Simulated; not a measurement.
# C5H12MoO3 at 3 levels of theory: results, times and hardware

C5H12MoO3 has 21 atoms, and is taken here with a charge of −1 and with spin multiplicity 2. A run at the HSE06-D4/def2-SVP level (203 basis functions) took 70 s, on 4 threads of an Arm Neoverse N1, building on an earlier run.

Neighbour distances include: Mo–O 1.90 to 1.92 Å, Mo–C 1.73 Å, C–C 1.49 to 1.55 Å, O–H 0.97 to 0.98 Å. Single points, computed with an electronic-structure code. Settings: def2-SVP (203 functions); unrestricted; no search from other starts; core potential. Each run used 4 threads of an Arm Neoverse N1.

| Method | Energy (hartree) | Wall time | Notes |
| --- | --- | --- | --- |
| PBE-D4 | −490.91525 | 40 s | started from an earlier run |
| HSE06-D4 | −490.85053 | 70 s | started from an earlier run |
| PBE0-D4 | −490.87395 | 77 s |  |

No ratio to PBE-D4 is drawn for HSE06-D4 or PBE0-D4, because of different settings or a start from an earlier run. The highest filled level lies above zero in at least one run, where the extra charge is then held only by the finite basis.

The HSE06-D4 run was launched with `dft run in.yaml --threads 4 --pin off --events-out ev --progress --plain --max-ram 4787MiB`.

Times are wall-clock times, each measured once on a shared host, where other jobs can slow it. The times of the program are those of a development build of December 2026. Results belong to these settings; their convergence is not shown here.
